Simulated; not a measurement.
# What HF and r²SCAN cost for CH5InSi2

CH5InSi2 has 9 atoms, and is taken here as neutral and with spin multiplicity 1. A run at the r²SCAN-D4/def2-SVP level (101 basis functions) finished in 1.6 s, on 2 threads of an Intel Xeon Platinum 8375C (Ice Lake).

Neighbour distances: Si–C 1.77 Å, Si–H 1.47 to 1.53 Å. No bond of normal length joins CH4Si2, In and H, which come within 2.26 Å. Single points, run with an electronic-structure code. Each run used 2 threads of an Intel Xeon Platinum 8375C (Ice Lake).

| Method | Basis | Energy (hartree) | HOMO–LUMO gap (eV) | Wall time | Notes |
| --- | --- | --- | --- | --- | --- |
| r²SCAN-D4 | def2-SVP (101 functions) | −809.81361 | 1.40 | 1.6 s | no search from other starts; core potential |
| HF | STO-3G (55 functions) | −6293.95188 | – | 0.97 s |  |

No ratio is drawn from the two times, since the runs differ in settings.

The r²SCAN-D4/def2-SVP run was launched with `dft run input.yaml --threads 2 --pin off --max-ram 4350MiB --events-out events.jsonl --progress --plain --runs-dir runs`.

Each time is the wall time of a single run on a host shared with other jobs, which makes it rough. The program was a development build of December 2026, and later builds may differ in speed. Unless noted, its times include a search for a lower state from other starts. The results hold for the settings shown, and need not be converged.
